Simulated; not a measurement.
# How long does CCSDT(Q) take for TaNH3?

TaNH3 has 5 atoms, and is taken here with a charge of +1 and with spin multiplicity 5, which need not be its ground state. A run at the CCSDT(Q)/def2-SVP level (61 basis functions) took 54 s, on one NVIDIA H100 GPU and 2 threads of an AMD EPYC 7R13 (Zen 3). Every run below took under five minutes.

Neighbour distances: Ta–N 2.24 Å, N–H 1.02 Å. Single points, computed with an electronic-structure code. Settings: def2-SVP (61 functions); unrestricted; core potential.

| Method | Energy (hartree) | Correlation energy (hartree) | Wall time | Hardware | Notes |
| --- | --- | --- | --- | --- | --- |
| PBE | −113.11772 | – | 20 s | 1 thread, AMD EPYC 7R13 (Zen 3) |  |
| r²SCAN | −113.16652 | – | 80 s | 1 thread, AMD EPYC 7R13 (Zen 3) | also forces |
| HF | −112.29027 | – | 4.8 s | 1 thread, AMD EPYC 7R13 (Zen 3) |  |
| B3LYP | −113.18304 | – | 15 s | 1 thread, AMD EPYC 7R13 (Zen 3) |  |
| PBE0 | −113.09256 | – | 23 s | 1 thread, AMD EPYC 7R13 (Zen 3) | also forces |
| ωB97M-V | −113.04433 | – | 4.8 min | 1 thread, AMD EPYC 7R13 (Zen 3) | also forces |
| PBE-QIDH | −112.88925 | – | 79 s | 1 thread, AMD EPYC 7R13 (Zen 3) | 5 frozen orbitals |
| RPA@PBE | −112.67267 | −0.40293 | 38 s | 1 thread, AMD EPYC 7R13 (Zen 3) | 5 frozen orbitals |
| CCSDT(Q) | −112.53501 | −0.24474 | 54 s | 1 × NVIDIA H100 + 2 threads, AMD EPYC 7R13 (Zen 3) | 5 frozen orbitals |

No ratio to PBE is drawn for the higher levels, because of different hardware or settings or searches for a lower state.

The CCSDT(Q) run was launched with `dft run in.yaml --threads 2 --pin off --events-out ev --progress --plain --max-ram 24576MiB --backend cuda --devices 0, --max-vram 18GiB`.

Times are wall-clock times, each measured once on a shared host, where other jobs can slow it. Other jobs may have used the GPU too. The program was a development build of December 2026, and later builds may differ in speed. Unless noted, its times include a search for a lower state from other starts. The results hold for the settings shown, and need not be converged.
